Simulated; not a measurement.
# What PBE and r²SCAN cost for LiSc3

The system is a crystal of composition LiSc3. A run at the r²SCAN level (4 atoms, 12×12×4 k mesh) needed 22 s, on 1 thread of an Intel Xeon at 2.7 GHz. Every run below took under five minutes.

Cell: 4 atoms, space group P-6m2, edges of 3.280, 3.280 and 10.302 Å, angles of 90°, 90° and 120°, 23.99 Å³ per atom. Single points with forces and stress, run with an electronic-structure code. Settings: a 12×12×4 k mesh; no spin polarisation. Each run used 1 thread of an Intel Xeon at 2.7 GHz.

| Method | Basis | Gap (eV) | Pressure (GPa) | Largest force (eV/Å) | Wall time | Notes |
| --- | --- | --- | --- | --- | --- | --- |
| PBE | PAW, 420 eV | none | 0.0 | 0.001 | 79 s | also bands on a path, DOS, Bader charges, populations and fields on a grid |
| r²SCAN | PAW, 500 eV | none | 0.7 | 0.027 | 22 s |  |

No ratio is drawn from the two times, since the runs differ in settings.

The r²SCAN run was launched with `dft run input.yaml --threads 1 --pin off --max-ram 2560MiB --backend cpu --events-out ev --progress --plain --runs-dir out`.

Each time is the wall time of a single run on a host shared with other jobs, which makes it rough. The times of the program are those of a development build of December 2026. The results hold for the settings shown, and need not be converged.
